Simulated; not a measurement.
# The cost of calculations on B4P4

B4P4 has 8 atoms, and is taken here with a charge of +1 and with spin multiplicity 2. A run at the CCSD(T)/def2-SVP level (128 basis functions) needed 43 s, on 4 threads of an Arm Neoverse V1, building on an earlier run. Every run below took under five minutes.

Neighbour distances: P–P 2.13 Å, B–P 1.76 to 2.01 Å, B–B 1.63 to 2.01 Å. Single points, run with an electronic-structure code. Settings: unrestricted; no search from other starts; started from an earlier run. Each one ran with 4 threads of an Arm Neoverse V1.
- BLYP-D4 (def2-TZVP, 272 functions): 9.0 s; energy −1464.56250 hartree
- PBE-D4 (def2-TZVP, 272 functions; also forces): 8.5 s; energy −1463.82502 hartree
- r²SCAN-D4 (def2-TZVP, 272 functions): 46 s; energy −1464.41453 hartree
- PBE0-D4 (def2-TZVP, 272 functions): 73 s; energy −1463.92870 hartree
- ωB97X-V (def2-TZVP, 272 functions): 2.0 min; energy −1464.29073 hartree
- CCSD(T) (def2-SVP, 128 functions; 24 frozen orbitals): 43 s; energy −1461.69122 hartree, correlation energy −0.86710 hartree

No ratio to PBE-D4/def2-TZVP is drawn for the higher levels, since the runs differ in settings. ⟨S²⟩ of the unrestricted determinant reaches 1.70, against 0.75 for a pure spin state. The T1 diagnostic reaches 0.060, so coupled cluster is less dependable here than usual.

The CCSD(T)/def2-SVP run was launched with `dft run in.yaml --threads 4 --pin off --events-out ev --progress --plain --max-ram 4787MiB`.

Times are wall-clock times, each measured once on a host shared with other jobs, which makes it rough. The times of the program are those of a development build of December 2026. The results hold for the settings shown, and need not be converged.
